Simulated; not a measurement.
C2H6BrSi2 at 2 levels of theory: results, times and hardware

C2H6BrSi2 (SMILES [SiH2+]C=C[SiH2]Br) has 11 atoms, and is taken here with a charge of +1 and with spin multiplicity 1. A run at the r²SCAN-D4/def2-SVP level (126 basis functions) needed 2.9 s, on 2 threads of an AMD EPYC 7R43 (Zen 3). Every run below took under ten seconds.

Neighbour distances include: Si–Br 2.21 Å, Si–C 1.85 to 1.92 Å, C–C 1.35 Å, Si–H 1.45 to 1.46 Å. Single points, computed with an electronic-structure code. Each one ran with 2 threads of an AMD EPYC 7R43 (Zen 3).

Method     Basis                     Energy (hartree)  Wall time  Notes
r²SCAN-D4  def2-SVP (126 functions)  −3232.00290       2.9 s      no search from other starts
HF         STO-3G (52 functions)     −3193.99193       0.51 s

No cost ratio is given, since the runs differ in settings.

The r²SCAN-D4/def2-SVP run was launched with:
    dft run input.yaml --threads 2 --pin off --max-ram 4350MiB --events-out events.jsonl --progress --plain --runs-dir runs

Times are wall-clock times, each measured once on a shared host, where other jobs can slow it. The times of the program are those of a development build of December 2026. Unless noted, its times include a search for a lower state from other starts. The results hold for the settings shown, and need not be converged.
